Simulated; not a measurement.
# Timings for C3H4BNO3: HF and r²SCAN

C3H4BNO3 (SMILES OB(O)c1ccon1) has 12 atoms, and is taken here as neutral and with spin multiplicity 1. A run at the r²SCAN-D4/def2-SVP level (132 basis functions) needed 1.6 s, on 4 threads of an Arm Neoverse V1. Every run below took under ten seconds.

Neighbour distances include: N–O 1.35 Å, C–O 1.34 Å, C–N 1.31 Å, B–O 1.35 Å. Single points, run with an electronic-structure code. Each one ran with 4 threads of an Arm Neoverse V1.
- r²SCAN-D4 (def2-SVP, 132 functions; no search from other starts): 1.6 s; energy −421.53283 hartree
- HF (STO-3G, 44 functions): 0.18 s; energy −414.26245 hartree

No cost ratio is given, since the runs differ in settings.

The r²SCAN-D4/def2-SVP run was launched with `dft run input.yaml --threads 4 --pin off --max-ram 7830MiB --events-out events.jsonl --progress --plain --runs-dir runs`.

Each time is the wall time of a single run on a shared host, where other jobs can slow it. The times of the program are those of a development build of December 2026. Unless noted, its times include a search for a lower state from other starts. Results belong to these settings; their convergence is not shown here.
